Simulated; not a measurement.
# Mn2S3 at 2 levels of theory: results, times and hardware

The system is a crystal of composition Mn2S3. A run at the r²SCAN level (5 atoms, 10×10×6 k mesh) finished in 3.3 min, on 1 thread of an Arm Neoverse V1. Every run below took under five minutes.

Cell: 5 atoms, space group P-4m2, edges of 3.456, 3.456 and 6.819 Å, angles of 90°, 16.29 Å³ per atom. Single points with forces, stress and populations, computed with an electronic-structure code. Settings: a 10×10×6 k mesh; spin-polarised. Hardware for each run: 1 thread of an Arm Neoverse V1.
- PBE (plane waves to 420 eV with PAW; also bands on a path, DOS and Bader charges): 3.4 min; no gap, pressure 0.0 GPa, largest force 0.006 eV/Å, net moment 7.67 μB
- r²SCAN (plane waves to 500 eV with PAW): 3.3 min; no gap, pressure 3.1 GPa, largest force 0.054 eV/Å, net moment 7.95 μB

No cost ratio is given, since the runs differ in settings.

The r²SCAN run was launched with `dft run input.yaml --threads 1 --pin off --max-ram 2560MiB --backend cpu --events-out ev --progress --plain --runs-dir out`.

Times are wall-clock times, each measured once on a shared host, where other jobs can slow it. The times of the program are those of a development build of December 2026. With spin, its times can include a search for a lower state. Some runs may not have reached the lowest state. Results belong to these settings; their convergence is not shown here.
